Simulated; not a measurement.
# What PBE and CCSDT(Q) cost for BPNH

BPNH has 4 atoms, and is taken here as neutral and with spin multiplicity 3, which need not be its ground state. A run at the CCSDT(Q)/cc-pVDZ level (51 basis functions) finished in 83 s, on 1 thread of an Arm Neoverse V1. Every run below took under five minutes.

Neighbour distances: P–N 1.63 Å, B–P 2.08 Å, B–N 1.45 Å, N–H 1.01 Å. Single points, run with an electronic-structure code. Settings: cc-pVDZ (51 functions). Each run used 1 thread of an Arm Neoverse V1.

| Method | Energy (hartree) | Correlation energy (hartree) | Wall time | Notes |
| --- | --- | --- | --- | --- |
| PBE | −421.17386 | – | 1.4 s | unrestricted |
| revPBE | −421.35181 | – | 1.4 s | unrestricted |
| r²SCAN | −421.36458 | – | 3.5 s | unrestricted |
| HF | −420.35904 | – | 0.60 s | unrestricted |
| B3LYP | −421.45096 | – | 1.8 s | unrestricted |
| PBE0 | −421.20752 | – | 2.0 s | unrestricted |
| ωB97M-V | −421.38293 | – | 10 s | unrestricted |
| B2PLYP | −421.21704 | – | 2.6 s | 7 frozen orbitals; unrestricted |
| MP2 | −420.67251 | −0.32784 | 3.9 s | 7 frozen orbitals; restricted open-shell; also forces |
| RPA@PBE | −420.86425 | −0.53450 | 2.6 s | 7 frozen orbitals; unrestricted |
| CCSD(T) | −420.71549 | −0.35646 | 4.6 s | 7 frozen orbitals; unrestricted |
| CCSDT(Q) | −420.71827 | −0.35923 | 83 s | 7 frozen orbitals; unrestricted |

No ratio to PBE is drawn for the higher levels, because of different settings or searches for a lower state. ⟨S²⟩ of the unrestricted determinant reaches 2.16, against 2.00 for a pure spin state. CCSDT(Q) lies 2.78 millihartree below CCSD(T).

The CCSDT(Q) run was launched with `dft run in.yaml --threads 1 --pin off --events-out ev --progress --plain --max-ram 2393MiB`.

Times are wall-clock times, each measured once on a shared host, where other jobs can slow it. The times of the program are those of a development build of December 2026. Unless noted, its times include a search for a lower state from other starts. The results hold for the settings shown, and need not be converged.
